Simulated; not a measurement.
# C6H5N3: results and run times by method

C6H5N3 (SMILES Cc1cncc(C#N)n1) has 14 atoms, and is taken here as neutral and with spin multiplicity 1. A run at the CCSD(T)/def2-SVP level (151 basis functions) finished in 95 s, on 2 threads of an Arm Neoverse V1. Every run below took under five minutes.

Neighbour distances: C–N 1.16 to 1.34 Å, C–C 1.40 to 1.50 Å, C–H 1.09 to 1.10 Å. Single points, computed with an electronic-structure code. Each run used 2 threads of an Arm Neoverse V1.
- MP2 (def2-TZVPP, 349 functions; 9 frozen orbitals): 24 s; energy −395.10418 hartree, correlation energy −1.51629 hartree
- CCSD(T) (def2-SVP, 151 functions; 9 frozen orbitals): 95 s; energy −394.48572 hartree, correlation energy −1.34047 hartree

No ratio is drawn from the two times, since the runs differ in settings.

Another geometry was used too. Neighbour distances: C–N 1.15 to 1.33 Å, C–C 1.40 to 1.49 Å, C–H 1.08 to 1.09 Å. Single point, run with an electronic-structure code. Settings: def2-SVP (151 functions); no search from other starts. r²SCAN-D4 took 4.2 s on 2 threads of an Arm Neoverse V1. Result: energy −395.35528 hartree, HOMO–LUMO gap 3.46 eV.

The CCSD(T)/def2-SVP run was launched with `dft run input.yaml --threads 2 --pin off --max-ram 5220MiB --events-out events.jsonl --progress --plain --runs-dir runs`.

Times are wall-clock times, each measured once on a host shared with other jobs, which makes it rough. The times of the program are those of a development build of December 2026. Unless noted, its times include a search for a lower state from other starts. The results hold for the settings shown, and need not be converged.
